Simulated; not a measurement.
# How long does r²SCAN take for AlGeH5O?

AlGeH5O has 8 atoms, and is taken here as neutral and with spin multiplicity 1. A run at the r²SCAN-D4/def2-SVP level (89 basis functions) needed 1.7 s, on 2 threads of an Arm Neoverse V1. Every run below took under ten seconds.

Neighbour distances include: Al–Ge 2.83 Å, Ge–O 2.15 Å, Al–O 1.74 Å, Ge–H 1.62 to 1.88 Å. Single points, run with an electronic-structure code. Each run used 2 threads of an Arm Neoverse V1.

| Method | Basis | Energy (hartree) | Wall time | Notes |
| --- | --- | --- | --- | --- |
| r²SCAN-D4 | def2-SVP (89 functions) | −2397.20310 | 1.7 s | no search from other starts |
| HF | STO-3G (37 functions) | −2367.48697 | 0.18 s |  |

No ratio is drawn from the two times, since the runs differ in settings.

The r²SCAN-D4/def2-SVP run was launched with `dft run input.yaml --threads 2 --pin off --max-ram 4350MiB --events-out events.jsonl --progress --plain --runs-dir runs`.

Each time is the wall time of a single run on a host shared with other jobs, which makes it rough. The program was a development build of December 2026, and later builds may differ in speed. Unless noted, its times include a search for a lower state from other starts. The results hold for the settings shown, and need not be converged.
